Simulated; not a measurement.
# SiH4BrCl at 12 levels of theory: results, times and hardware

SiH4BrCl has 7 atoms, and is taken here as neutral and with spin multiplicity 1. A run at the CCSD(T)/def2-TZVPP level (188 basis functions) took 39 s, on 4 threads of an Arm Neoverse V2.

Neighbour distances: Si–Cl 2.07 Å, Br–H 1.43 Å, Si–H 1.48 Å. No bond of normal length joins SiH3Cl and HBr, which come within 2.52 Å. The geometry need not be a minimum. Single points, computed with an electronic-structure code. Each run used 4 threads of an Arm Neoverse V2.

| Method | Basis | Energy (hartree) | Correlation energy (hartree) | HOMO–LUMO gap (eV) | Wall time | Notes |
| --- | --- | --- | --- | --- | --- | --- |
| BLYP-D4 | def2-TZVPP (188 functions) | −3326.33770 | – | – | 1.1 s |  |
| PBE-D4 | def2-TZVPP (188 functions) | −3325.58515 | – | – | 1.1 s |  |
| B97M-V | def2-TZVPP (188 functions) | −3325.66128 | – | – | 5.5 s |  |
| r²SCAN-D4 | def2-TZVPP (188 functions) | −3326.24314 | – | – | 2.6 s |  |
| HF | STO-3G (40 functions) | −3287.20214 | – | – | 0.10 s |  |
| B3LYP-D4 | def2-TZVPP (188 functions) | −3326.39722 | – | – | 1.6 s |  |
| PBE0-D4 | def2-TZVPP (188 functions) | −3325.74496 | – | 8.21 | 1.9 s |  |
| ωB97M-V | def2-TZVPP (188 functions) | −3326.11513 | – | – | 4.9 s |  |
| B2PLYP | def2-TZVPP (188 functions) | −3325.67951 | – | – | 2.8 s | 19 frozen orbitals |
| MP2 | def2-QZVPP (349 functions) | −3324.28262 | −0.96203 | – | 9.5 s | 19 frozen orbitals |
| RPA@PBE | def2-TZVPP (188 functions) | −3324.23073 | −1.02609 | – | 2.5 s | 19 frozen orbitals |
| CCSD(T) | def2-TZVPP (188 functions) | −3323.93130 | −0.68253 | – | 39 s | 19 frozen orbitals |

On like hardware and at like settings, B2PLYP/def2-TZVPP took about 2.4 times as long as PBE-D4/def2-TZVPP, RPA@PBE/def2-TZVPP about 2.1 times and CCSD(T)/def2-TZVPP about 33 times. No ratio to PBE-D4/def2-TZVPP is drawn for MP2/def2-QZVPP, since the runs differ in settings.

The CCSD(T)/def2-TZVPP run was launched with `dft run in.yaml --threads 4 --pin off --events-out ev --progress --plain --max-ram 9574MiB`.

Times are wall-clock times, each measured once on a host shared with other jobs, which makes it rough. The times of the program are those of a development build of December 2026. Unless noted, its times include a search for a lower state from other starts. The results hold for the settings shown, and need not be converged.
